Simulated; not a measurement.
How long does PBE0 take for Fe2O2?

Fe2O2 has 4 atoms, and is taken here as neutral and with spin multiplicity 1. A run at the PBE0-D4/def2-TZVP level (152 basis functions) needed 2.3 s, on 4 threads of an AMD EPYC 9R45 (Zen 5), building on an earlier run. Every run below took under ten seconds.

Neighbour distances: Fe–Fe 2.56 Å, Fe–O 1.69 to 1.89 Å. Single points, run with an electronic-structure code. Settings: def2-TZVP (152 functions); no search from other starts; started from an earlier run. Hardware for each run: 4 threads of an AMD EPYC 9R45 (Zen 5).

Method     Energy (hartree)  HOMO–LUMO gap (eV)  Wall time
PBE-D4     −2677.27562       –                   0.75 s
r²SCAN-D4  −2677.71733       0.18                3.0 s
PBE0-D4    −2677.15078       2.79                2.3 s

No ratio to PBE-D4 is drawn for r²SCAN-D4 or PBE0-D4, because of a start from an earlier run.

The PBE0-D4 run was launched with:
    dft run in.yaml --threads 4 --pin off --events-out ev --progress --plain --max-ram 3916MiB

Times are wall-clock times, each measured once on a shared host, where other jobs can slow it. The program was a development build of December 2026, and later builds may differ in speed. The results hold for the settings shown, and need not be converged.
